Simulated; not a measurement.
# The cost of calculations on C3H4ClN3

C3H4ClN3 (SMILES Nn1ccnc1Cl) has 11 atoms, and is taken here as neutral and with spin multiplicity 1. A run at the CCSD(T)/def2-SVP level (122 basis functions) took 25 s, on 2 threads of an Arm Neoverse V1. Every run below took under a minute.

Neighbour distances include: C–Cl 1.72 Å, N–N 1.39 Å, C–N 1.31 to 1.39 Å, C–C 1.38 Å. Single points, run with an electronic-structure code. Each one ran with 2 threads of an Arm Neoverse V1.

| Method | Basis | Energy (hartree) | Correlation energy (hartree) | Wall time | Notes |
| --- | --- | --- | --- | --- | --- |
| MP2 | def2-TZVPP (284 functions) | −740.11009 | −1.27494 | 11 s | 11 frozen orbitals |
| CCSD(T) | def2-SVP (122 functions) | −739.45673 | −1.09700 | 25 s | 11 frozen orbitals |

No ratio is drawn from the two times, since the runs differ in settings.

Another geometry was used too. Neighbour distances include: C–Cl 1.69 Å, N–N 1.39 Å, C–N 1.30 to 1.38 Å, C–C 1.36 Å. Single point, computed with an electronic-structure code. Settings: def2-SVP (122 functions); no search from other starts. r²SCAN-D4 took 2.8 s on 2 threads of an Arm Neoverse V1. Result: energy −740.60037 hartree, HOMO–LUMO gap 5.37 eV.

The CCSD(T)/def2-SVP run was launched with `dft run input.yaml --threads 2 --pin off --max-ram 5220MiB --events-out events.jsonl --progress --plain --runs-dir runs`.

Times are wall-clock times, each measured once on a shared host, where other jobs can slow it. The program was a development build of December 2026, and later builds may differ in speed. Unless noted, its times include a search for a lower state from other starts. Results belong to these settings; their convergence is not shown here.
